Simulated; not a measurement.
What PBE and CCSD(T) cost for C3H6N2

C3H6N2 (SMILES NC1=NCC1) has 11 atoms, and is taken here as neutral and with spin multiplicity 1. A run at the CCSD(T)/def2-TZVPP level (239 basis functions) needed 30 s, on 4 threads of an Intel Xeon 6975P-C (Granite Rapids). Every run below took under a minute.

Neighbour distances: C–N 1.29 to 1.48 Å, C–C 1.50 to 1.55 Å, N–H 1.00 to 1.01 Å, C–H 1.09 Å. Single points, computed with an electronic-structure code. Each run used 4 threads of an Intel Xeon 6975P-C (Granite Rapids).

Method     Basis                       Energy (hartree)  Correlation energy (hartree)  HOMO–LUMO gap (eV)  Dipole (D)  Wall time  Notes
PBE-D4     def2-TZVPP (239 functions)  −227.20787        –                             5.37                3.04        1.3 s      also forces
r²SCAN-D4  def2-TZVPP (239 functions)  −227.35175        –                             5.89                3.11        2.1 s      also forces
B3LYP-D4   def2-TZVPP (239 functions)  −227.49798        –                             7.00                3.10        1.9 s      also forces
PBE0-D4    def2-TZVPP (239 functions)  −227.22329        –                             7.56                –           1.3 s
ωB97X-V    def2-TZVPP (239 functions)  −227.41585        –                             11.81               –           3.0 s
B2PLYP     def2-TZVPP (239 functions)  −227.28887        –                             –                   –           2.6 s      5 frozen orbitals
MP2        def2-QZVPP (465 functions)  −227.01161        −0.95993                      –                   –           12 s       5 frozen orbitals
CCSD(T)    def2-TZVPP (239 functions)  −227.01111        −0.96989                      –                   –           30 s       5 frozen orbitals

With matching settings and hardware, r²SCAN-D4/def2-TZVPP took about 1.6 times as long as PBE-D4/def2-TZVPP, and B3LYP-D4/def2-TZVPP about 1.5 times. No ratio to PBE-D4/def2-TZVPP is drawn for the other higher levels, since the runs differ in settings.

The CCSD(T)/def2-TZVPP run was launched with:
    dft run in.yaml --threads 4 --pin off --events-out ev --progress --plain --max-ram 10444MiB

Times are wall-clock times, each measured once on a host shared with other jobs, which makes it rough. The times of the program are those of a development build of December 2026. Unless noted, its times include a search for a lower state from other starts. Results belong to these settings; their convergence is not shown here.
